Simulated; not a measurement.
# The cost of calculations on Sn2H2

Sn2H2 has 4 atoms, and is taken here as neutral and with spin multiplicity 3, which need not be its ground state. A run at the PBE0-D4/def2-TZVPD level (130 basis functions) finished in 2.0 s, on 4 threads of an Arm Neoverse V2. Every run below took under ten seconds.

Neighbour distances: Sn–Sn 2.82 Å, Sn–H 1.81 Å. Single points, computed with an electronic-structure code. Settings: def2-TZVPD (130 functions); unrestricted; no search from other starts; core potential. Each run used 4 threads of an Arm Neoverse V2.
- PBE-D4 (started from an earlier run): 1.5 s; energy −429.76468 hartree
- r²SCAN-D4 (started from an earlier run): 3.6 s; energy −429.92687 hartree
- PBE0-D4: 2.0 s; energy −429.77760 hartree

No ratio to PBE-D4 is drawn for r²SCAN-D4 or PBE0-D4, because of different settings or a start from an earlier run.

The PBE0-D4 run was launched with `dft run in.yaml --threads 4 --pin off --events-out ev --progress --plain --max-ram 3916MiB`.

Times are wall-clock times, each measured once on a shared host, where other jobs can slow it. The program was a development build of December 2026, and later builds may differ in speed. Results belong to these settings; their convergence is not shown here.
